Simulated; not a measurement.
# How long does CCSD(T) take for CAlO?

CAlO has 3 atoms, and is taken here with a charge of +1 and with spin multiplicity 3, which need not be its ground state. A run at the CCSD(T)/def2-QZVPP level (184 basis functions) finished in 6.0 min, on 4 threads of an Arm Neoverse V2. Every run below took under ten minutes.

Neighbour distances: Al–O 1.60 Å, Al–C 1.97 Å. Single points, computed with an electronic-structure code.

| Method | Basis | Energy (hartree) | Correlation energy (hartree) | Wall time | Hardware | Notes |
| --- | --- | --- | --- | --- | --- | --- |
| PBE | cc-pVDZ (46 functions) | −354.91273 | – | 9.5 s | 1 thread, Arm Neoverse V1 | unrestricted |
| r²SCAN | cc-pVDZ (46 functions) | −355.09868 | – | 19 s | 1 thread, Arm Neoverse V1 | unrestricted; also forces |
| HF | cc-pVDZ (46 functions) | −354.19272 | – | 3.3 s | 1 thread, Arm Neoverse V1 | unrestricted |
| B3LYP | cc-pVDZ (46 functions) | −355.18855 | – | 9.0 s | 1 thread, Arm Neoverse V1 | unrestricted |
| HSE06 | cc-pVDZ (46 functions) | −354.91967 | – | 9.0 s | 1 thread, Arm Neoverse V1 | unrestricted |
| ωB97X-V | cc-pVDZ (46 functions) | −355.08239 | – | 37 s | 1 thread, Arm Neoverse V1 | unrestricted |
| B2PLYP | cc-pVDZ (46 functions) | −354.95528 | – | 12 s | 1 thread, Arm Neoverse V1 | 7 frozen orbitals; unrestricted |
| MP2 | cc-pVDZ (46 functions) | −354.42936 | −0.23664 | 4.9 s | 1 thread, Arm Neoverse V1 | no frozen orbitals; unrestricted |
| RPA@PBE | cc-pVDZ (46 functions) | −354.60303 | −0.51330 | 11 s | 1 thread, Arm Neoverse V1 | 7 frozen orbitals; unrestricted |
| SC-NEVPT2(4,4) | cc-pVDZ (46 functions) | −354.41859 | – | 7.5 s | 1 thread, Arm Neoverse V1 | frozen core; restricted open-shell |
| CCSD(T) | cc-pVDZ (46 functions) | −354.45741 | −0.26469 | 38 s | 1 thread, Arm Neoverse V1 | 7 frozen orbitals; unrestricted; also forces |
| CCSD(T) | def2-TZVPP (104 functions) | −354.58510 | −0.33219 | 44 s | 1 × NVIDIA H100 + 2 threads, AMD EPYC 7R13 (Zen 3) | 7 frozen orbitals; unrestricted |
| CCSD(T) | def2-QZVPP (184 functions) | −354.62050 | −0.35629 | 6.0 min | 4 threads, Arm Neoverse V2 | 7 frozen orbitals; unrestricted |
| CCSDT(Q) | cc-pVDZ (46 functions) | −354.46043 | −0.26771 | 2.4 min | 1 thread, Arm Neoverse V1 | 7 frozen orbitals; unrestricted |

No ratio to PBE/cc-pVDZ is drawn for the higher levels, because of different hardware or settings or searches for a lower state. ⟨S²⟩ of the unrestricted determinant reaches 3.01, against 2.00 for a pure spin state. CCSDT(Q)/cc-pVDZ lies 3.02 millihartree below CCSD(T)/cc-pVDZ.

The CCSD(T)/def2-QZVPP run was launched with `dft run in.yaml --threads 4 --pin off --events-out ev --progress --plain --max-ram 9574MiB`.

Times are wall-clock times, each measured once on a host shared with other jobs, which makes it rough. Other jobs may have used the GPU too. The program was a development build of December 2026, and later builds may differ in speed. Unless noted, its times include a search for a lower state from other starts. The results hold for the settings shown, and need not be converged.
